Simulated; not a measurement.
# AgTlF2: results and run times by method

The system is a crystal of composition AgTlF2. A run at the r²SCAN level (8 atoms, 6×6×4 k mesh) needed 3.1 min, on 1 thread of an Arm Neoverse V2. Every run below took under five minutes.

Cell: 8 atoms, space group P4/nmm, edges of 4.245, 4.245 and 8.588 Å, angles of 90°, 19.35 Å³ per atom. Single points with forces and stress, computed with an electronic-structure code. Settings: no spin polarisation. Each run used 1 thread of an Arm Neoverse V2.
- PBE (plane waves to 420 eV with PAW; 4×4×2 mesh): 6.6 s; gap 1.96 eV, pressure 0.0 GPa, largest force 0.002 eV/Å
- r²SCAN (plane waves to 500 eV with PAW; 6×6×4 mesh; also bands on a path, DOS, Bader charges, populations and fields on a grid): 3.1 min; gap 2.28 eV, pressure −2.9 GPa, largest force 0.120 eV/Å

No ratio is drawn from the two times, since the runs differ in settings.

The r²SCAN run was launched with `dft run input.yaml --threads 1 --pin off --max-ram 2560MiB --backend cpu --events-out ev --progress --plain --runs-dir out`.

Each time is the wall time of a single run on a host shared with other jobs, which makes it rough. The program was a development build of December 2026, and later builds may differ in speed. Gaps are read on the k mesh, which can miss the band edges. The results hold for the settings shown, and need not be converged.
